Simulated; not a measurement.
# The cost of calculations on C4H6Br2HfO4

C4H6Br2HfO4 has 17 atoms, and is taken here as neutral and with spin multiplicity 1. A run at the CCSD(T)/def2-SVP level (238 basis functions) took 14 s, on one NVIDIA H100 GPU and 2 threads of an AMD EPYC 7R13 (Zen 3), building on an earlier run. Every run below took under a minute.

Neighbour distances include: Hf–Br 2.52 Å, Hf–O 2.14 to 2.27 Å, Hf–C 2.58 to 2.59 Å, C–O 1.27 to 1.30 Å. Single points, run with an electronic-structure code. Settings: no search from other starts; core potential; started from an earlier run. Each run used one NVIDIA H100 GPU and 2 threads of an AMD EPYC 7R13 (Zen 3).

| Method | Basis | Energy (hartree) | Correlation energy (hartree) | HOMO–LUMO gap (eV) | Dipole (D) | Wall time | Notes |
| --- | --- | --- | --- | --- | --- | --- | --- |
| LDA | def2-TZVP (420 functions) | −5643.04857 | – | 3.95 | – | 6.0 s | density fitting |
| PBE-D4 | def2-TZVP (420 functions) | −5652.57941 | – | 4.06 | 4.60 | 6.5 s | density fitting; also forces |
| B97M-V | def2-TZVP (420 functions) | −5652.83308 | – | 4.71 | – | 6.0 s | density fitting |
| r²SCAN-D4 | def2-TZVP (420 functions) | −5653.60205 | – | 4.57 | – | 6.0 s | density fitting |
| PBE0-D4 | def2-TZVP (420 functions) | −5652.72710 | – | 6.19 | – | 8.0 s | density fitting |
| PBE-QIDH | def2-TZVP (420 functions) | −5651.93703 | – | – | – | 11 s | 26 frozen orbitals; density fitting; also forces |
| MP2 | def2-TZVP (420 functions) | −5649.70094 | −2.39316 | – | – | 4.0 s | 26 frozen orbitals |
| RPA@PBE | def2-TZVP (420 functions) | −5650.76992 | −3.62995 | – | – | 6.0 s | 26 frozen orbitals |
| CCSD(T) | def2-SVP (238 functions) | −5648.16338 | −2.04071 | – | – | 14 s | 26 frozen orbitals |

No ratio to PBE-D4/def2-TZVP is drawn for the higher levels, because of different settings or a start from an earlier run.

The CCSD(T)/def2-SVP run was launched with `dft run in.yaml --threads 2 --pin off --events-out ev --progress --plain --max-ram 32768MiB --backend cuda --devices 0, --max-vram 18GiB`.

Each time is the wall time of a single run on a shared host, where other jobs can slow it. Other jobs may have used the GPU too. The times of the program are those of a development build of December 2026. Results belong to these settings; their convergence is not shown here.
